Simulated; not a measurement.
# Timings for BSi2H2ClF2: HF and r²SCAN

BSi2H2ClF2 (SMILES FB[Si](Cl)=[SiH]F) has 8 atoms, and is taken here as neutral and with spin multiplicity 1. A run at the r²SCAN-D4/def2-SVP level (106 basis functions) needed 1.3 s, on 2 threads of an Intel Xeon 6975P-C (Granite Rapids).

Neighbour distances include: Si–Cl 2.09 Å, Si–Si 2.23 Å, Si–F 1.62 Å, B–Si 1.94 Å. Single points, computed with an electronic-structure code. Each run used 2 threads of an Intel Xeon 6975P-C (Granite Rapids).
- r²SCAN-D4 (def2-SVP, 106 functions; no search from other starts): 1.3 s; energy −1264.31097 hartree, HOMO–LUMO gap 2.16 eV
- HF (STO-3G, 44 functions): 0.22 s; energy −1247.42077 hartree

No cost ratio is given, since the runs differ in settings.

The r²SCAN-D4/def2-SVP run was launched with `dft run input.yaml --threads 2 --pin off --max-ram 4350MiB --events-out events.jsonl --progress --plain --runs-dir runs`.

Each time is the wall time of a single run on a shared host, where other jobs can slow it. The times of the program are those of a development build of December 2026. Unless noted, its times include a search for a lower state from other starts. Results belong to these settings; their convergence is not shown here.
